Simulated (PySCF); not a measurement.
# How long does ωB97X take for TlH5O?

TlH5O has 7 atoms, and is taken here as neutral and with spin multiplicity 1. A run at the ωB97X level (65 basis functions) finished in 2.1 s in PySCF, on 2 threads of an Arm Neoverse V2, building on an earlier run. Every run below took under ten seconds.

Neighbour distances: Tl–O 2.59 Å, Tl–H 1.75 to 1.76 Å, O–H 0.96 Å. Single points with forces, computed with PySCF 2.14.0. Settings: Tl def2-SVP with ECP60, H def2-SVP, O def2-SVP (65 functions); density fitting; started from an earlier run. Each run used 2 threads of an Arm Neoverse V2.
- BP86: 1.9 s; energy −250.76478 hartree, HOMO–LUMO gap 4.89 eV, dipole 3.39 D
- ωB97X: 2.1 s; energy −250.63022 hartree, HOMO–LUMO gap 10.89 eV, dipole 3.31 D

No cost ratio is given, because of a start from an earlier run.

The ωB97X run was launched with `OMP_NUM_THREADS=2 python run.py`.

Times are wall-clock times, each measured once on a shared host, where other jobs can slow it. The results hold for the settings shown, and need not be converged.
